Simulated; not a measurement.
The cost of calculations on Zr3O6

Zr3O6 has 9 atoms, and is taken here with a charge of −1 and with spin multiplicity 2. A run at the MP2/def2-SVPD level (240 basis functions) needed 14 s, on 4 threads of an Intel Xeon Platinum 8259CL (Cascade Lake), building on an earlier run. Every run below took under a minute.

Neighbour distances: Zr–Zr 3.49 Å, Zr–O 1.80 to 2.00 Å. Single points, computed with an electronic-structure code. Settings: unrestricted; no search from other starts. Hardware for each run: 4 threads of an Intel Xeon Platinum 8259CL (Cascade Lake).

Method     Basis                       Energy (hartree)  Correlation energy (hartree)  Wall time  Notes
PBE-D4     def2-SVPD (240 functions)   −592.36621        –                             9.5 s      core potential; started from an earlier run
r²SCAN-D4  def2-TZVPD (360 functions)  −593.15955        –                             28 s       core potential; started from an earlier run; also forces
HF         STO-3G (111 functions)      −10953.22683      –                             11 s
PBE0-D4    def2-SVPD (240 functions)   −592.22329        –                             16 s       core potential; started from an earlier run
MP2        def2-SVPD (240 functions)   −590.94967        −2.04371                      14 s       6 frozen orbitals; core potential; started from an earlier run

No ratio to PBE-D4/def2-SVPD is drawn for r²SCAN-D4/def2-TZVPD, PBE0-D4/def2-SVPD or MP2/def2-SVPD, because of different settings or a start from an earlier run. The highest filled level lies above zero in at least one run, where the extra charge is then held only by the finite basis.

The MP2/def2-SVPD run was launched with:
    dft run in.yaml --threads 4 --pin off --events-out ev --progress --plain --max-ram 6963MiB

Times are wall-clock times, each measured once on a host shared with other jobs, which makes it rough. The program was a development build of December 2026, and later builds may differ in speed. The results hold for the settings shown, and need not be converged.
